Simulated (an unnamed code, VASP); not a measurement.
# Timings for Te2Br: r²SCAN and more

The system is a crystal of composition Te2Br. A relaxation of cell and atoms at the r²SCAN level (3 atoms, 6×6×6 k mesh) finished in 5.9 min in VASP, with 1 MPI rank on an AMD EPYC 7R13 (Zen 3).

Starting cell: 3 atoms, space group Fm-3m, edges of 5.313 Å, angles of 60°, 35.36 Å³ per atom. Relaxations of cell and atoms, computed with VASP 6.6.1. Settings: plane waves to 600 eV with PAW (Br, Te); a 6×6×6 k mesh; no spin polarisation. Hardware for each run: 1 MPI rank on an AMD EPYC 7R13 (Zen 3).
- revTPSS: 6.8 min; relaxed volume 31.73 Å³/atom, no gap
- r²SCAN: 5.9 min; relaxed volume 32.85 Å³/atom, no gap

No cost ratio is given, since the runs differ in settings.

The starting cell is the same as at the start above. Relaxation of cell and atoms, run with the unnamed code. Further output: fields on a grid. Settings: plane waves to 420 eV with PAW; a 10×10×10 k mesh; no spin polarisation. PBE result: relaxed volume 32.97 Å³/atom, no gap.

The r²SCAN run was launched with `mpirun -np 1 vasp_std > vasp.out`.

Times are wall-clock times, each measured once on a host shared with other jobs, which makes it rough. Results belong to these settings; their convergence is not shown here.
